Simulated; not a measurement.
The cost of calculations on C2H5In

C2H5In has 8 atoms, and is taken here as neutral and with spin multiplicity 1. A run at the CCSD(T)/def2-TZVP level (142 basis functions) needed 28 s, on 1 thread of an AMD EPYC 9R14 (Zen 4). Every run below took under a minute.

Neighbour distances: In–C 1.96 to 2.12 Å, C–H 1.10 Å. Single points, run with an electronic-structure code. Settings: def2-TZVP (142 functions); core potential. Each run used 1 thread of an AMD EPYC 9R14 (Zen 4).

Method   Energy (hartree)  Correlation energy (hartree)  Wall time  Notes
PBE      −269.19201        –                             1.9 s
SVWN5    −268.23433        –                             1.1 s
r²SCAN   −269.31996        –                             3.6 s
HF       −267.78309        –                             0.87 s
B3LYP    −269.37567        –                             2.4 s
PBE0-D4  −269.20194        –                             1.9 s
ωB97M-V  −269.19249        –                             8.1 s
B2PLYP   −269.00562        –                             5.1 s      6 frozen orbitals
MP2      −268.42032        −0.63722                      2.5 s      6 frozen orbitals
RPA@PBE  −268.72841        −0.98402                      5.1 s      6 frozen orbitals
CCSD(T)  −268.46308        −0.67998                      28 s       6 frozen orbitals

At the same numerical settings on the same kind of machine, B2PLYP took about 2.7 times as long as PBE, MP2 about 1.3 times and RPA@PBE about 2.7 times. No ratio to PBE is drawn for CCSD(T), since the runs differ in settings. MP2 gives 94 % of the correlation energy of CCSD(T).

The CCSD(T) run was launched with:
    dft run run.yaml --threads 1 --pin off --max-ram 3480MiB --events-out events.jsonl --progress --plain --runs-dir runs

Times are wall-clock times, each measured once on a shared host, where other jobs can slow it. The program was a development build of December 2026, and later builds may differ in speed. Unless noted, its times include a search for a lower state from other starts. The results hold for the settings shown, and need not be converged.
